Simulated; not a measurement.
# BPH2S: results and run times by method

BPH2S (SMILES P=BS) has 5 atoms, and is taken here as neutral and with spin multiplicity 1. A run at the CCSD(T)/def2-TZVPP level (143 basis functions) took 24 s, on 2 threads of an Intel Xeon at 2.5 GHz (Skylake/Cascade Lake). Every run below took under a minute.

Neighbour distances: B–S 1.73 Å, B–P 1.71 Å, S–H 1.34 Å, P–H 1.38 Å. Single points, run with an electronic-structure code. Each run used 2 threads of an Intel Xeon at 2.5 GHz (Skylake/Cascade Lake).
- r²SCAN-D4 (def2-SVP, 60 functions; no search from other starts): 2.4 s; energy −765.25816 hartree
- HF (STO-3G, 25 functions): 0.75 s; energy −755.56979 hartree

No cost ratio is given, since the runs differ in settings.

Another geometry was used too. Neighbour distances: B–S 1.74 Å, B–P 1.73 Å, S–H 1.35 Å, P–H 1.43 Å. Single point, run with an electronic-structure code. Settings: def2-TZVPP (143 functions). CCSD(T) (11 frozen orbitals) took 24 s on 2 threads of an Intel Xeon at 2.5 GHz (Skylake/Cascade Lake). Result: energy −764.60726 hartree, correlation energy −0.48033 hartree.

The CCSD(T)/def2-TZVPP run was launched with `dft run input.yaml --threads 2 --pin off --max-ram 4350MiB --events-out events.jsonl --progress --plain --runs-dir runs`.

Times are wall-clock times, each measured once on a shared host, where other jobs can slow it. The program was a development build of December 2026, and later builds may differ in speed. Unless noted, its times include a search for a lower state from other starts. The results hold for the settings shown, and need not be converged.
